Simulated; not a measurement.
# What PBE and r²SCAN cost for WO

The system is a crystal of composition WO. A relaxation of cell and atoms at the r²SCAN+U level (4 atoms, 6×6×4 k mesh) finished in 70 s, on 1 thread of an Intel Xeon 6975P-C (Granite Rapids). Every run below took under five minutes.

Starting cell: 4 atoms, space group P6_3/mmc, edges of 2.920, 2.920 and 4.526 Å, angles of 90°, 90° and 120°, 8.36 Å³ per atom. Relaxations of cell and atoms, computed with an electronic-structure code. Settings: a 6×6×4 k mesh.

| Method | Basis | Relaxed volume (Å³/atom) | Gap (eV) | Net moment (μB) | Wall time | Hardware | Notes |
| --- | --- | --- | --- | --- | --- | --- | --- |
| PBE | PAW, 420 eV | 10.83 | none | – | 17 s | 1 thread, Intel Xeon Platinum 8488C (Sapphire Rapids) | no spin polarisation |
| PBEsol | PAW, 420 eV | 10.42 | none | – | 21 s | 1 thread, Arm Neoverse V1 | no spin polarisation |
| r²SCAN+U | PAW, 500 eV | 13.41 | none | 5.15 | 70 s | 1 thread, Intel Xeon 6975P-C (Granite Rapids) | U = 6.2 eV on W; spin-polarised; also populations |

No ratio to PBE is drawn for r²SCAN+U, since the runs differ in hardware and settings.

The r²SCAN+U run was launched with `dft run input.yaml --threads 1 --pin off --max-ram 2560MiB --backend cpu --events-out ev --progress --plain --runs-dir out`.

Each time is the wall time of a single run on a shared host, where other jobs can slow it. The program was a development build of December 2026, and later builds may differ in speed. With spin, its times can include a search for a lower state. Some runs may not have reached the lowest state. The results hold for the settings shown, and need not be converged.
